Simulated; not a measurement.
# CH7NSSi2: results and run times by method

CH7NSSi2 has 12 atoms, and is taken here as neutral and with spin multiplicity 1. A run at the CCSD(T)/def2-TZVPP level (286 basis functions) finished in 65 s, on 4 threads of an AMD EPYC 9R45 (Zen 5).

Neighbour distances include: Si–S 2.13 Å, Si–Si 2.57 Å, Si–N 1.73 to 1.74 Å, Si–C 1.88 Å. Single points, computed with an electronic-structure code. Hardware for each run: 4 threads of an AMD EPYC 9R45 (Zen 5).

| Method | Basis | Energy (hartree) | Correlation energy (hartree) | HOMO–LUMO gap (eV) | Dipole (D) | Wall time | Notes |
| --- | --- | --- | --- | --- | --- | --- | --- |
| BLYP-D4 | def2-TZVPP (286 functions) | −1074.37533 | – | 5.17 | – | 1.1 s |  |
| revPBE-D4 | def2-TZVPP (286 functions) | −1074.21561 | – | 5.24 | – | 1.1 s |  |
| B97M-V | def2-TZVPP (286 functions) | −1074.15811 | – | 5.77 | – | 3.5 s |  |
| r²SCAN-D4 | def2-TZVPP (286 functions) | −1074.28076 | – | 5.83 | 1.22 | 2.1 s | also forces |
| HSE06-D4 | def2-TZVPP (286 functions) | −1073.89931 | – | 6.45 | – | 1.9 s |  |
| PBE0-D4 | def2-TZVPP (286 functions) | −1073.92596 | – | 7.22 | – | 1.6 s |  |
| r²SCANh-D4 | def2-TZVPP (286 functions) | −1074.27246 | – | 6.55 | – | 2.4 s |  |
| B2PLYP | def2-TZVPP (286 functions) | −1073.95941 | – | – | – | 2.8 s | 17 frozen orbitals |
| MP2 | def2-QZVPP (534 functions) | −1072.85074 | −0.85843 | – | – | 11 s | 17 frozen orbitals |
| RPA@PBE | def2-TZVPP (286 functions) | −1073.26054 | −1.36872 | – | – | 2.2 s | 17 frozen orbitals |
| CCSD(T) | def2-TZVPP (286 functions) | −1072.85019 | −0.89205 | – | – | 65 s | 17 frozen orbitals |

At the same numerical settings on the same kind of machine, B2PLYP/def2-TZVPP took about 2.7 times as long as BLYP-D4/def2-TZVPP, RPA@PBE/def2-TZVPP about 2.1 times and CCSD(T)/def2-TZVPP about 61 times. No ratio to BLYP-D4/def2-TZVPP is drawn for r²SCAN-D4/def2-TZVPP or MP2/def2-QZVPP, since the runs differ in settings.

The CCSD(T)/def2-TZVPP run was launched with `dft run in.yaml --threads 4 --pin off --events-out ev --progress --plain --max-ram 10444MiB`.

Each time is the wall time of a single run on a shared host, where other jobs can slow it. The times of the program are those of a development build of December 2026. Unless noted, its times include a search for a lower state from other starts. The results hold for the settings shown, and need not be converged.
